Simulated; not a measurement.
# The cost of calculations on CH4NNa

CH4NNa has 7 atoms, and is taken here as neutral and with spin multiplicity 1. A run at the CCSD(T)/def2-TZVPP level (150 basis functions) needed 24 s, on 2 threads of an Arm Neoverse V2. Every run below took under a minute.

Neighbour distances include: Na–N 2.40 Å, Na–C 2.95 Å, C–N 1.27 Å, Na–H 1.94 Å. Single points, run with an electronic-structure code. Settings: def2-TZVPP (150 functions). Each one ran with 2 threads of an Arm Neoverse V2.
- PBE-D4: 1.8 s; energy −257.29963 hartree
- r²SCAN-D4: 3.2 s; energy −257.44637 hartree
- B3LYP-D4: 2.0 s; energy −257.56581 hartree
- PBE0-D4: 1.8 s; energy −257.31875 hartree, HOMO–LUMO gap 3.47 eV
- ωB97M-V: 7.0 s; energy −257.47437 hartree
- CCSD(T) (3 frozen orbitals): 24 s; energy −257.09075 hartree, correlation energy −0.61162 hartree

At the same numerical settings on the same kind of machine, r²SCAN-D4 took about 1.8 times as long as PBE-D4, ωB97M-V about 4.0 times and CCSD(T) about 13 times.

The CCSD(T) run was launched with `dft run in.yaml --threads 2 --pin off --events-out ev --progress --plain --max-ram 4352MiB`.

Each time is the wall time of a single run on a host shared with other jobs, which makes it rough. The program was a development build of December 2026, and later builds may differ in speed. Unless noted, its times include a search for a lower state from other starts. The results hold for the settings shown, and need not be converged.
